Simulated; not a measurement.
How long does PBE0 take for WNH3O3?

WNH3O3 has 8 atoms, and is taken here with a charge of +1 and with spin multiplicity 2. A run at the PBE0/def2-TZVPD level (227 basis functions) took 36 s, on 2 threads of an Arm Neoverse V2.

Neighbour distances: W–O 1.71 to 1.89 Å, W–N 1.94 Å, O–H 0.96 Å, N–H 1.02 Å. Single point, computed with an electronic-structure code. Settings: def2-TZVPD (227 functions); unrestricted; core potential. PBE0 took 36 s on 2 threads of an Arm Neoverse V2. Result: energy −348.94303 hartree.

Another geometry was used too. Neighbour distances: W–O 1.69 to 1.92 Å, W–N 1.98 Å, O–H 0.96 Å, N–H 0.98 to 1.04 Å. The geometry need not be a minimum. Single point with forces, run with an electronic-structure code. Settings: def2-TZVP (182 functions); restricted open-shell; core potential. LC-ωPBE took 15 s on 4 threads of an Arm Neoverse V2. Result: energy −349.07889 hartree.

The PBE0/def2-TZVPD run was launched with:
    dft run input.yaml --threads 2 --pin off --max-ram 5220MiB --events-out events.jsonl --progress --plain --runs-dir runs

Each time is the wall time of a single run on a host shared with other jobs, which makes it rough. The times of the program are those of a development build of December 2026. Unless noted, its times include a search for a lower state from other starts. The results hold for the settings shown, and need not be converged.
